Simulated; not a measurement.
Timings for CH7AlBeSi: HF and r²SCAN

CH7AlBeSi has 11 atoms, and is taken here as neutral and with spin multiplicity 1. A run at the r²SCAN-D4/def2-SVP level (94 basis functions) finished in 1.8 s, on 2 threads of an Arm Neoverse V1. Every run below took under ten seconds.

Neighbour distances include: Al–Si 2.42 Å, Si–C 1.94 Å, Be–Si 2.29 Å, Be–Al 2.43 Å. Single points, run with an electronic-structure code. Each run used 2 threads of an Arm Neoverse V1.

Method     Basis                    Energy (hartree)  Wall time  Notes
r²SCAN-D4  def2-SVP (94 functions)  −588.58499        1.8 s      no search from other starts
HF         STO-3G (35 functions)    −580.46658        0.14 s

No cost ratio is given, since the runs differ in settings.

The r²SCAN-D4/def2-SVP run was launched with:
    dft run input.yaml --threads 2 --pin off --max-ram 4350MiB --events-out events.jsonl --progress --plain --runs-dir runs

Each time is the wall time of a single run on a host shared with other jobs, which makes it rough. The program was a development build of December 2026, and later builds may differ in speed. Unless noted, its times include a search for a lower state from other starts. The results hold for the settings shown, and need not be converged.
